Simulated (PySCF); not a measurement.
# CH10GeOSi2: results and run times by method

CH10GeOSi2 (SMILES C[O][GeH2][SiH2][SiH3]) has 15 atoms, and is taken here as neutral and with spin multiplicity 1. A TDDFT calculation at the PBE0/def2-SVPD level (209 basis functions) needed 28 s in PySCF, on 1 thread of an Arm Neoverse V2. Every run below took under a minute.

Neighbour distances include: Ge–Si 2.36 Å, Ge–O 1.78 Å, Si–Si 2.32 Å, C–O 1.40 Å. TDDFT calculations with polarisability, computed with PySCF 2.14.0 (with in-house routines). Settings: density fitting. Each one ran with 1 thread of an Arm Neoverse V2.

| Method | Basis | Lowest singlet excitation (eV) | HOMO–LUMO gap (eV) | Wall time | Notes |
| --- | --- | --- | --- | --- | --- |
| CAM-B3LYP | 6-31G* (116 functions) | 5.89 | 9.12 | 13 s | 1 singlet and 5 triplets; Tamm–Dancoff; continuum solvent, chloroform |
| PBE0 | def2-SVPD (209 functions) | 5.41 | 6.61 | 28 s | 6 singlets and 2 triplets |

No cost ratio is given, since the runs differ in settings.

Times are wall-clock times, each measured once on a host shared with other jobs, which makes it rough. Results belong to these settings; their convergence is not shown here.
